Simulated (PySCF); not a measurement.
# What mPW1PW91 and PBE0 cost for C7H12NP

C7H12NP (SMILES Cc1cn(C(C)C)cp1) has 21 atoms, and is taken here as neutral and with spin multiplicity 1. An NMR calculation at the PBE0/pcSseg-1 level (220 basis functions) needed 75 s in PySCF, on 1 thread of an Arm Neoverse N1.

Neighbour distances: C–P 1.73 to 1.78 Å, C–N 1.36 to 1.46 Å, C–C 1.37 to 1.52 Å, C–H 1.09 to 1.10 Å. NMR calculations, run with PySCF 2.14.0 (with in-house routines). Settings: pcSseg-1 (220 functions); density fitting. Each run used 1 thread of an Arm Neoverse N1.
- PBE0 (continuum solvent, methanol): 75 s; mean C shielding 103.2 ppm, mean H shielding 28.24 ppm, HOMO–LUMO gap 6.10 eV
- mPW1PW91: 73 s; mean C shielding 102.6 ppm, mean H shielding 28.46 ppm, HOMO–LUMO gap 6.08 eV

No cost ratio is given, since the runs differ in settings.

Times are wall-clock times, each measured once on a host shared with other jobs, which makes it rough. Results belong to these settings; their convergence is not shown here.
